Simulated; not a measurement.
# The cost of calculations on C6H8O2

C6H8O2 (SMILES OC1=C2COC(C1)C2) has 16 atoms, and is taken here as neutral and with spin multiplicity 1. A run at the CCSD(T)/def2-SVP level (152 basis functions) needed 2.1 min, on 2 threads of an Intel Xeon at 2.5 GHz (Skylake/Cascade Lake). Every run below took under five minutes.

Neighbour distances: C–O 1.32 to 1.46 Å, C–C 1.39 to 1.56 Å, O–H 0.97 Å, C–H 1.10 Å. Single points, computed with an electronic-structure code. Each one ran with 2 threads of an Intel Xeon at 2.5 GHz (Skylake/Cascade Lake).
- MP2 (def2-TZVPP, 360 functions; 8 frozen orbitals): 59 s; energy −383.06483 hartree, correlation energy −1.46350 hartree
- CCSD(T) (def2-SVP, 152 functions; 8 frozen orbitals): 2.1 min; energy −382.44923 hartree, correlation energy −1.28575 hartree

No cost ratio is given, since the runs differ in settings.

Another geometry was used too. Neighbour distances: C–O 1.33 to 1.46 Å, C–C 1.40 to 1.57 Å, O–H 0.97 Å, C–H 1.09 Å. Single point, run with an electronic-structure code. Settings: def2-SVP (152 functions); no search from other starts. r²SCAN-D4 took 6.3 s on 2 threads of an Intel Xeon at 2.5 GHz (Skylake/Cascade Lake). Result: energy −383.28704 hartree, HOMO–LUMO gap 2.80 eV.

The CCSD(T)/def2-SVP run was launched with `dft run input.yaml --threads 2 --pin off --max-ram 5220MiB --events-out events.jsonl --progress --plain --runs-dir runs`.

Times are wall-clock times, each measured once on a shared host, where other jobs can slow it. The times of the program are those of a development build of December 2026. Unless noted, its times include a search for a lower state from other starts. The results hold for the settings shown, and need not be converged.
